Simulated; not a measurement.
# C8H16GeO4 at 9 levels of theory: results, times and hardware

C8H16GeO4 has 29 atoms, and is taken here as neutral and with spin multiplicity 1. A run at the CCSD(T)/def2-SVP level (280 basis functions) needed 38 s, on one NVIDIA H100 GPU and 2 threads of an AMD EPYC 7R13 (Zen 3), building on an earlier run. Every run below took under a minute.

Neighbour distances include: Ge–O 1.86 Å, Ge–C 1.96 Å, C–O 1.22 to 1.35 Å, C–C 1.51 to 1.53 Å. Single points, computed with an electronic-structure code. Settings: no search from other starts. Each run used one NVIDIA H100 GPU and 2 threads of an AMD EPYC 7R13 (Zen 3).

| Method | Basis | Energy (hartree) | Correlation energy (hartree) | HOMO–LUMO gap (eV) | Dipole (D) | Wall time | Notes |
| --- | --- | --- | --- | --- | --- | --- | --- |
| PBE-D4 | def2-SVP (280 functions) | −2690.76038 | – | 5.12 | – | 8.5 s | started from an earlier run |
| r²SCAN-D4 | def2-TZVP (516 functions) | −2692.41387 | – | 5.75 | 2.19 | 11 s | density fitting; started from an earlier run; also forces |
| HF | 6-31G (167 functions) | −2686.58706 | – | 15.24 | – | 10 s |  |
| B3LYP-D4 | 6-31G (167 functions) | −2692.06519 | – | 7.29 | – | 11 s |  |
| PBE0-D4 | def2-SVP (280 functions) | −2690.85326 | – | 7.93 | – | 12 s | started from an earlier run |
| PBE-QIDH | def2-TZVP (516 functions) | −2691.35295 | – | – | – | 17 s | 21 frozen orbitals; density fitting; started from an earlier run; also forces |
| MP2 | def2-TZVP (516 functions) | −2689.93652 | −2.50082 | – | – | 11 s | 21 frozen orbitals; started from an earlier run |
| RPA@PBE | def2-TZVP (516 functions) | −2691.22165 | −3.95643 | – | – | 11 s | 21 frozen orbitals; started from an earlier run |
| CCSD(T) | def2-SVP (280 functions) | −2688.70294 | −2.23581 | – | – | 38 s | 21 frozen orbitals; started from an earlier run |

No ratio to PBE-D4/def2-SVP is drawn for the higher levels, because of different settings or a start from an earlier run.

The CCSD(T)/def2-SVP run was launched with `dft run in.yaml --threads 2 --pin off --events-out ev --progress --plain --max-ram 32768MiB --backend cuda --devices 0, --max-vram 18GiB`.

Times are wall-clock times, each measured once on a host shared with other jobs, which makes it rough. Other jobs may have used the GPU too. The times of the program are those of a development build of December 2026. The results hold for the settings shown, and need not be converged.
